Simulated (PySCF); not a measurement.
# C7H17AlO at 2 levels of theory: results, times and hardware

C7H17AlO (SMILES CCCC1CCC[O+]1[AlH3-]) has 26 atoms, and is taken here as neutral and with spin multiplicity 1. An NMR calculation at the PBE0/pcSseg-1 level (245 basis functions) took 47 s in PySCF, on 1 thread of an Arm Neoverse V2. Every run below took under a minute.

Neighbour distances include: Al–O 1.98 Å, C–O 1.43 to 1.46 Å, C–C 1.51 to 1.53 Å, Al–H 1.61 Å. NMR calculations, run with PySCF 2.14.0 (with in-house routines). Settings: pcSseg-1 (245 functions); density fitting. Each run used 1 thread of an Arm Neoverse V2.
- PBE0 (continuum solvent, water): 47 s; mean C shielding 142.8 ppm, mean H shielding 28.86 ppm, HOMO–LUMO gap 8.18 eV
- WP04: 46 s; mean C shielding 128.9 ppm, mean H shielding 29.38 ppm, HOMO–LUMO gap 7.27 eV

No cost ratio is given, since the runs differ in settings.

Each time is the wall time of a single run on a host shared with other jobs, which makes it rough. Results belong to these settings; their convergence is not shown here.
